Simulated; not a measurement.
How long does CCSD(T) take for In2Sb2?

In2Sb2 has 4 atoms, and is taken here with a charge of +1 and with spin multiplicity 2. A run at the CCSD(T)/def2-SVP level (104 basis functions) needed 34 s, on 4 threads of an Intel Xeon 6975P-C (Granite Rapids), building on an earlier run.

Neighbour distances: In–Sb 2.81 to 2.82 Å. Single points, computed with an electronic-structure code. Settings: unrestricted; no search from other starts; core potential. Each run used 4 threads of an Intel Xeon 6975P-C (Granite Rapids).

Method     Basis                      Energy (hartree)  Correlation energy (hartree)  Wall time  Notes
PBE-D4     def2-TZVP (200 functions)  −860.63754        –                             3.2 s      started from an earlier run
r²SCAN-D4  def2-TZVP (200 functions)  −860.94408        –                             16 s       started from an earlier run
PBE0-D4    def2-TZVP (200 functions)  −860.63305        –                             19 s
CCSD(T)    def2-SVP (104 functions)   −857.16220        −0.38107                      34 s       16 frozen orbitals; started from an earlier run

No ratio to PBE-D4/def2-TZVP is drawn for r²SCAN-D4/def2-TZVP, PBE0-D4/def2-TZVP or CCSD(T)/def2-SVP, because of different settings or a start from an earlier run. ⟨S²⟩ of the unrestricted determinant reaches 2.42, against 0.75 for a pure spin state. The T1 diagnostic reaches 0.051, so coupled cluster is less dependable here than usual.

The CCSD(T)/def2-SVP run was launched with:
    dft run in.yaml --threads 4 --pin off --events-out ev --progress --plain --max-ram 4787MiB

Times are wall-clock times, each measured once on a shared host, where other jobs can slow it. The program was a development build of December 2026, and later builds may differ in speed. The results hold for the settings shown, and need not be converged.
